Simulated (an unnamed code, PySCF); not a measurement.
# What r²SCAN cost for C4H7BO2

C4H7BO2 (SMILES C=C=C(C)B(O)O) has 14 atoms, and is taken here as neutral and with spin multiplicity 1.

Neighbour distances include: B–O 1.35 to 1.36 Å, C–C 1.29 to 1.52 Å, B–C 1.58 Å, O–H 0.96 Å. Single points, computed with the unnamed code. Hardware for each run: 4 threads of an Arm Neoverse V1.

| Method | Basis | Energy (hartree) | Wall time | Notes |
| --- | --- | --- | --- | --- |
| r²SCAN-D4 | def2-SVP (133 functions) | −331.56457 | 1.7 s | no search from other starts |
| HF | STO-3G (42 functions) | −325.77295 | 0.16 s |  |

No ratio is drawn from the two times, since the runs differ in settings.

Another geometry was used too. Neighbour distances include: B–O 1.35 to 1.36 Å, C–C 1.30 to 1.51 Å, B–C 1.58 Å, O–H 0.96 Å. TDDFT calculation with polarisability, computed with PySCF 2.14.0 (with in-house routines). Settings: def2-SVPD (202 functions); density fitting; PBE0 (6 singlets and 2 triplets). Result: lowest singlet excitation 5.58 eV, HOMO–LUMO gap 7.04 eV.

The r²SCAN-D4/def2-SVP run was launched with `dft run input.yaml --threads 4 --pin off --max-ram 7830MiB --events-out events.jsonl --progress --plain --runs-dir runs`.

Each time is the wall time of a single run on a host shared with other jobs, which makes it rough. The times of the unnamed code are those of a development build of December 2026. Unless noted, its times include a search for a lower state from other starts. Results belong to these settings; their convergence is not shown here.
